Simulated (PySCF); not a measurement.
# C6H13N: results and run times by method

C6H13N (SMILES CC1NCC1(C)C) has 20 atoms, and is taken here as neutral and with spin multiplicity 1. An NMR calculation at the PBE0/pcSseg-1 level (184 basis functions) took 41 s in PySCF, on 1 thread of an Intel Xeon Platinum 8259CL (Cascade Lake). Every run below took under a minute.

Neighbour distances: C–N 1.46 to 1.47 Å, C–C 1.52 to 1.55 Å, N–H 1.01 Å, C–H 1.09 to 1.10 Å. NMR calculations, run with PySCF 2.14.0 (with in-house routines). Settings: pcSseg-1 (184 functions); density fitting. Each one ran with 1 thread of an Intel Xeon Platinum 8259CL (Cascade Lake).

| Method | Mean C shielding (ppm) | Mean H shielding (ppm) | HOMO–LUMO gap (eV) | Wall time |
| --- | --- | --- | --- | --- |
| BHandHLYP | 147.9 | 30.36 | 9.65 | 41 s |
| PBE0 | 147.8 | 30.15 | 7.59 | 41 s |

Each time is the wall time of a single run on a shared host, where other jobs can slow it. Results belong to these settings; their convergence is not shown here.
